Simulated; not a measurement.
# What HF and r²SCAN cost for C3H4F3

C3H4F3 (SMILES [CH2+]CC(F)(F)F) has 10 atoms, and is taken here with a charge of +1 and with spin multiplicity 1. A run at the r²SCAN-D4/def2-SVP level (104 basis functions) finished in 1.4 s, on 2 threads of an Intel Xeon Platinum 8488C (Sapphire Rapids).

Neighbour distances: C–F 1.31 to 1.32 Å, C–C 1.40 to 1.61 Å, C–H 1.09 to 1.12 Å. Single points, computed with an electronic-structure code. Hardware for each run: 2 threads of an Intel Xeon Platinum 8488C (Sapphire Rapids).
- r²SCAN-D4 (def2-SVP, 104 functions; no search from other starts): 1.4 s; energy −415.36665 hartree, HOMO–LUMO gap 3.41 eV
- HF (STO-3G, 34 functions): 0.20 s; energy −408.34337 hartree

No ratio is drawn from the two times, since the runs differ in settings.

The r²SCAN-D4/def2-SVP run was launched with `dft run input.yaml --threads 2 --pin off --max-ram 4350MiB --events-out events.jsonl --progress --plain --runs-dir runs`.

Times are wall-clock times, each measured once on a shared host, where other jobs can slow it. The program was a development build of December 2026, and later builds may differ in speed. Unless noted, its times include a search for a lower state from other starts. The results hold for the settings shown, and need not be converged.
